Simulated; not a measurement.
# BH3BrCl at 2 levels of theory: results, times and hardware

BH3BrCl has 6 atoms, and is taken here as neutral and with spin multiplicity 1. A geometry optimisation at the PBE0/def2-SVP level (79 basis functions) needed 4.4 s, on 2 threads of an AMD EPYC 9R45 (Zen 5). Every run below took under a minute.

Neighbour distances at the start: B–Br 2.00 Å, Cl–H 1.31 Å, B–H 1.20 Å. No bond of normal length joins BH2Br and HCl, which come within 2.81 Å. Geometry optimisation, run with an electronic-structure code. Settings: def2-SVP (79 functions). PBE0 took 4.4 s on 2 threads of an AMD EPYC 9R45 (Zen 5). Result: energy −3060.05262 hartree, dipole 1.21 D.

Neighbour distances at the start: B–Br 2.00 Å, Cl–H 1.33 Å, B–H 1.20 Å. No bond of normal length joins BH2Br and HCl, which come within 2.75 Å. Geometry optimisation, run with an electronic-structure code. Settings: def2-SVP (79 functions). r²SCAN took 16 s on 2 threads of an Arm Neoverse V2. Result: energy −3060.48457 hartree, dipole 1.13 D.

The PBE0 run was launched with `dft run input.yaml --threads 2 --pin off --max-ram 3072MiB --backend cpu --events-out ev --progress --plain --runs-dir out`.

Each time is the wall time of a single run on a host shared with other jobs, which makes it rough. The times of the program are those of a development build of December 2026. Unless noted, its times include a search for a lower state from other starts. Results belong to these settings; their convergence is not shown here.
